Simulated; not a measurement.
# Timings for C2H4OS2: PBE, CCSD(T) and more

C2H4OS2 (SMILES CSC(O)=S) has 9 atoms, and is taken here as neutral and with spin multiplicity 1. A run at the CCSD(T)/def2-TZVPP level (233 basis functions) needed 38 s, on 4 threads of an AMD EPYC 9R45 (Zen 5). Every run below took under a minute.

Neighbour distances: C–S 1.62 to 1.79 Å, C–O 1.34 Å, O–H 0.97 Å, C–H 1.09 Å. Single points, computed with an electronic-structure code. Each one ran with 4 threads of an AMD EPYC 9R45 (Zen 5).

| Method | Basis | Energy (hartree) | Correlation energy (hartree) | HOMO–LUMO gap (eV) | Dipole (D) | Wall time | Notes |
| --- | --- | --- | --- | --- | --- | --- | --- |
| PBE-D4 | def2-TZVPP (233 functions) | −949.80531 | – | 3.30 | 3.18 | 1.1 s | also forces |
| r²SCAN-D4 | def2-TZVPP (233 functions) | −950.18062 | – | 3.64 | 3.32 | 1.9 s | also forces |
| B3LYP-D4 | def2-TZVPP (233 functions) | −950.36055 | – | 4.88 | 3.31 | 2.0 s | also forces |
| PBE0-D4 | def2-TZVPP (233 functions) | −949.86828 | – | 5.32 | – | 1.4 s |  |
| ωB97X-V | def2-TZVPP (233 functions) | −950.13800 | – | 9.78 | – | 3.1 s |  |
| B2PLYP | def2-TZVPP (233 functions) | −949.93851 | – | – | – | 2.4 s | 13 frozen orbitals |
| MP2 | def2-QZVPP (431 functions) | −949.08138 | −0.99295 | – | – | 9.0 s | 13 frozen orbitals |
| CCSD(T) | def2-TZVPP (233 functions) | −949.06324 | −1.00435 | – | – | 38 s | 13 frozen orbitals |

At the same numerical settings on the same kind of machine, r²SCAN-D4/def2-TZVPP took about 1.7 times as long as PBE-D4/def2-TZVPP, and B3LYP-D4/def2-TZVPP about 1.7 times. No ratio to PBE-D4/def2-TZVPP is drawn for the other higher levels, since the runs differ in settings.

The CCSD(T)/def2-TZVPP run was launched with `dft run in.yaml --threads 4 --pin off --events-out ev --progress --plain --max-ram 10444MiB`.

Each time is the wall time of a single run on a shared host, where other jobs can slow it. The times of the program are those of a development build of December 2026. Unless noted, its times include a search for a lower state from other starts. The results hold for the settings shown, and need not be converged.
